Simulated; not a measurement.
# What r²SCAN and HSE06 cost for GaSi46C48

The system is a supercell of composition GaSi46C48 with a charge of +1 per cell. A run at the HSE06 level (95 atoms, 1×1×1 shifted k mesh) needed 6.6 min, on 8 threads of an Arm Neoverse V1.

Cell: 95 atoms, edges of 9.234, 10.663 and 10.076 Å, angles of 90°, 10.44 Å³ per atom. Single points with forces, populations and analysis of states, computed with an electronic-structure code. Settings: a 1×1×1 shifted k mesh; no spin polarisation; symmetry off. Each one ran with 8 threads of an Arm Neoverse V1.
- r²SCAN (plane waves to 500 eV with PAW): 63 s; gap 0.44 eV, largest force 0.132 eV/Å
- HSE06 (plane waves to 420 eV with PAW; also fields on a grid): 6.6 min; largest force 0.504 eV/Å

No ratio is drawn from the two times, since the runs differ in settings. At one k point in this cell, the results of HSE06 may be off.

The HSE06 run was launched with `dft run in.yaml --threads 8 --pin off --max-ram 15200MiB --runs-dir r --events-out ev --progress --plain`.

Times are wall-clock times, each measured once on a shared host, where other jobs can slow it. The program was a development build of December 2026, and later builds may differ in speed. Gaps lie between the cell's highest filled and lowest empty level on the k mesh. Results belong to these settings; their convergence is not shown here.
